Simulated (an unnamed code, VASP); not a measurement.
# Cd3GeTe4: results and run times by method

The system is a crystal of composition Cd3GeTe4. A relaxation of cell and atoms at the r²SCAN+rVV10 level (8 atoms, 6×6×6 k mesh) finished in 94 s in the unnamed code, on 4 threads of an Arm Neoverse V1.

Starting cell: 8 atoms, space group I4/mmm, edges of 7.322 Å, angles of 131.9°, 131.9° and 70.4°, 26.63 Å³ per atom. Relaxation of cell and atoms, computed with the unnamed code. Settings: plane waves to 500 eV with PAW; a 6×6×6 k mesh; no spin polarisation. r²SCAN+rVV10 took 94 s on 4 threads of an Arm Neoverse V1. Result: relaxed volume 27.22 Å³/atom, no gap.

The cell is the same as at the start above. Single point with forces, stress and fields on a grid, computed with VASP 6.6.1. Settings: plane waves to 500 eV with PAW (Cd, Ge_d, Te); a 6×6×6 k mesh; no spin polarisation; PBEsol. Result: no gap, pressure 0.2 GPa, largest force 0.015 eV/Å.

The r²SCAN+rVV10 run was launched with `dft run input.yaml --threads 4 --pin off --max-ram 4608MiB --backend cpu --events-out ev --progress --plain --runs-dir out`.

Each time is the wall time of a single run on a shared host, where other jobs can slow it. The unnamed code was a development build of December 2026, and later builds may differ in speed. The results hold for the settings shown, and need not be converged.
